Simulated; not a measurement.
# C2H2BClSe at 2 levels of theory: results, times and hardware

C2H2BClSe (SMILES ClC1=C([SeH])B1) has 7 atoms, and is taken here as neutral and with spin multiplicity 1. A geometry optimisation at the B3LYP-D4/def2-SVP level (102 basis functions) took 34 s, on 1 thread of an Arm Neoverse V2.

Neighbour distances at the start include: C–Se 1.86 Å, C–Cl 1.71 Å, C–C 1.37 Å, B–C 1.48 to 1.51 Å. Geometry optimisations, computed with an electronic-structure code. Settings: def2-SVP (102 functions). Each run used 1 thread of an Arm Neoverse V2.
- HF: 23 s; energy −2960.34810 hartree, dipole 0.71 D
- B3LYP-D4: 34 s; energy −2963.50906 hartree, dipole 1.07 D

No cost ratio is given, because of possibly different numbers of steps.

The B3LYP-D4 run was launched with `dft run input.yaml --threads 1 --pin off --max-ram 2560MiB --backend cpu --events-out ev --progress --plain --runs-dir out`.

Each time is the wall time of a single run on a host shared with other jobs, which makes it rough. The program was a development build of December 2026, and later builds may differ in speed. Unless noted, its times include a search for a lower state from other starts. The results hold for the settings shown, and need not be converged.
